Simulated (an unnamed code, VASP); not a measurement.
How long does r²SCAN take for WBiN3?

The system is a crystal of composition WBiN3. A relaxation of cell and atoms at the r²SCAN+rVV10 level (10 atoms, 6×6×6 k mesh) needed 33 min in VASP, with 1 MPI rank on an Intel Xeon.

Starting cell: 10 atoms, space group Pm-3m, edges of 5.625 Å, angles of 60°, 12.59 Å³ per atom. Relaxation of cell and atoms, run with VASP 6.6.1. Settings: plane waves to 660 eV with PAW (Bi_d, N, W_sv); a 6×6×6 k mesh; no spin polarisation. r²SCAN+rVV10 took 33 min with 1 MPI rank on an Intel Xeon. Result: relaxed volume 12.69 Å³/atom, gap 0.14 eV.

The time of r²SCAN+rVV10 includes a first relaxation with PBE, which took 6.3 min.

Starting cell: 10 atoms, space group Fm-3m, edges of 6.283 Å, angles of 60°, 17.54 Å³ per atom. Relaxation of cell and atoms, run with the unnamed code. Settings: plane waves to 420 eV with PAW; a 4×4×4 k mesh; no spin polarisation; PBEsol. Result: relaxed volume 12.59 Å³/atom, gap 0.29 eV.

Each step of the r²SCAN+rVV10 run was launched with:
    mpirun -np 1 vasp_std > vasp.out

Times are wall-clock times, each measured once on a shared host, where other jobs can slow it. Gaps are read on the k mesh, which can miss the band edges. The results hold for the settings shown, and need not be converged.
